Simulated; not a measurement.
# TaBi2O5: results and run times by method

The system is a crystal of composition TaBi2O5. A run at the r²SCAN level (16 atoms, 6×6×6 k mesh) took 2.0 min, on 1 thread of an Arm Neoverse V1. Every run below took under ten minutes.

Cell: 16 atoms, space group I4/m, edges of 7.125 Å, angles of 101°, 101° and 128.2°, 15.98 Å³ per atom. Single points with forces and stress, computed with an electronic-structure code. Settings: a 6×6×6 k mesh; no spin polarisation.
- PBE (plane waves to 420 eV with PAW; also DOS, populations and fields on a grid): 5.1 min on 1 thread of an Intel Xeon Platinum 8259CL (Cascade Lake); gap 2.34 eV, pressure 0.0 GPa, largest force 0.001 eV/Å
- r²SCAN (plane waves to 500 eV with PAW): 2.0 min on 1 thread of an Arm Neoverse V1; gap 2.69 eV, pressure −3.9 GPa, largest force 0.314 eV/Å

No cost ratio is given, since the runs differ in hardware and settings.

The r²SCAN run was launched with `dft run input.yaml --threads 1 --pin off --max-ram 2560MiB --backend cpu --events-out ev --progress --plain --runs-dir out`.

Times are wall-clock times, each measured once on a shared host, where other jobs can slow it. The program was a development build of December 2026, and later builds may differ in speed. Gaps are read on the k mesh, which can miss the band edges. Results belong to these settings; their convergence is not shown here.
